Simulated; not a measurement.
# How long does CCSDTQ take for BAsH?

BAsH has 3 atoms, and is taken here with a charge of +1 and with spin multiplicity 5, which need not be its ground state. A run at the CCSDTQ/cc-pVDZ level (46 basis functions) took 49 s, on one NVIDIA H100 GPU and 2 threads of an AMD EPYC 7R13 (Zen 3). Every run below took under a minute.

Neighbour distances: B–As 1.98 Å, As–H 1.55 Å. Single points, run with an electronic-structure code. Settings: cc-pVDZ (46 functions); unrestricted.

| Method | Energy (hartree) | Correlation energy (hartree) | Wall time | Hardware | Notes |
| --- | --- | --- | --- | --- | --- |
| LDA | −2257.09917 | – | 0.85 s | 1 thread, AMD EPYC 7R13 (Zen 3) |  |
| PBE | −2260.32510 | – | 1.5 s | 1 thread, AMD EPYC 7R13 (Zen 3) |  |
| r²SCAN | −2260.68496 | – | 3.3 s | 1 thread, AMD EPYC 7R13 (Zen 3) |  |
| HF | −2258.94586 | – | 0.78 s | 1 thread, AMD EPYC 7R13 (Zen 3) |  |
| B3LYP | −2260.74323 | – | 1.3 s | 1 thread, AMD EPYC 7R13 (Zen 3) |  |
| PBE0 | −2260.39896 | – | 1.3 s | 1 thread, AMD EPYC 7R13 (Zen 3) |  |
| ωB97M-V | −2260.55999 | – | 5.5 s | 1 thread, AMD EPYC 7R13 (Zen 3) |  |
| B2PLYP | −2260.25391 | – | 1.8 s | 1 thread, AMD EPYC 7R13 (Zen 3) | 15 frozen orbitals |
| RPA@PBE | −2259.14643 | −0.22838 | 2.2 s | 1 thread, AMD EPYC 7R13 (Zen 3) | 15 frozen orbitals |
| CCSD(T) | −2259.07073 | −0.12487 | 2.5 s | 1 thread, AMD EPYC 7R13 (Zen 3) | 15 frozen orbitals |
| CCSDT(Q) | −2259.07217 | −0.12630 | 8.0 s | 1 thread, AMD EPYC 7R13 (Zen 3) | 15 frozen orbitals |
| CCSDTQ | −2259.07219 | −0.12633 | 49 s | 1 × NVIDIA H100 + 2 threads, AMD EPYC 7R13 (Zen 3) | 15 frozen orbitals |

No ratio to PBE is drawn for the higher levels, because of different hardware or searches for a lower state. CCSDTQ lies 1.46 millihartree below CCSD(T).

The CCSDTQ run was launched with `dft run in.yaml --threads 2 --pin off --events-out ev --progress --plain --max-ram 16896MiB --backend cuda --devices 0, --max-vram 18GiB`.

Times are wall-clock times, each measured once on a shared host, where other jobs can slow it. Other jobs may have used the GPU too. The times of the program are those of a development build of December 2026. Unless noted, its times include a search for a lower state from other starts. The results hold for the settings shown, and need not be converged.
